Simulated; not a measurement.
# Timings for CH7BGaGeLi: HF and r²SCAN

CH7BGaGeLi has 12 atoms, and is taken here as neutral and with spin multiplicity 1. A run at the r²SCAN-D4/def2-SVP level (136 basis functions) took 11 s, on 2 threads of an AMD EPYC (Zen 3). Every run below took under a minute.

Neighbour distances include: Ga–Ge 2.44 Å, Ga–C 2.08 Å, B–Ge 2.05 Å, Ga–B 2.34 Å. Single points, run with an electronic-structure code. Each run used 2 threads of an AMD EPYC (Zen 3).

| Method | Basis | Energy (hartree) | Wall time | Notes |
| --- | --- | --- | --- | --- |
| r²SCAN-D4 | def2-SVP (136 functions) | −4075.80804 | 11 s | no search from other starts |
| HF | STO-3G (58 functions) | −4025.68893 | 3.6 s |  |

No ratio is drawn from the two times, since the runs differ in settings.

The r²SCAN-D4/def2-SVP run was launched with `dft run input.yaml --threads 2 --pin off --max-ram 4350MiB --events-out events.jsonl --progress --plain --runs-dir runs`.

Times are wall-clock times, each measured once on a host shared with other jobs, which makes it rough. The times of the program are those of a development build of December 2026. Unless noted, its times include a search for a lower state from other starts. Results belong to these settings; their convergence is not shown here.
